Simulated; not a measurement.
# The cost of calculations on Li15Nb16CO48

The system is a supercell of composition Li15Nb16CO48. A run at the HSE06 level (80 atoms, 1×1×1 k mesh) needed 3.5 min, on 8 threads of an Intel Xeon Platinum 8375C (Ice Lake), building on an earlier run.

Cell: 80 atoms, edges of 11.101 Å, angles of 55.7°, 10.90 Å³ per atom. Single points with forces, run with an electronic-structure code. Settings: a 1×1×1 k mesh; spin-polarised; total moment held. Each run used 8 threads of an Intel Xeon Platinum 8375C (Ice Lake).
- PBE (plane waves to 420 eV with PAW (an earlier set); started from an earlier run): 6.3 s; gap 0.65 eV, largest force 0.028 eV/Å, net moment 1.00 μB
- r²SCAN (plane waves to 500 eV with PAW (an earlier set)): 37 s; gap 1.02 eV, largest force 0.266 eV/Å, net moment 1.00 μB
- HSE06 (plane waves to 420 eV with PAW (an earlier set); started from an earlier run; also populations, field gradients and analysis of states): 3.5 min; gap 1.74 eV, largest force 0.691 eV/Å, net moment 1.00 μB

No ratio to PBE is drawn for r²SCAN or HSE06, since the runs differ in settings. From PBE to HSE06 the gap goes from 0.65 to 1.74 eV.

The HSE06 run was launched with `dft run input.yaml --threads 8 --pin off --max-ram 19783MiB --backend cpu --events-out ev --progress --plain --runs-dir out`.

Each time is the wall time of a single run on a shared host, where other jobs can slow it. The times of the program are those of a development build of December 2026. With spin, its times can include a search for a lower state. Gaps lie between the cell's highest filled and lowest empty level on the k mesh. The 1×1×1 mesh is coarse, and a denser one would cost more. Results belong to these settings; their convergence is not shown here.
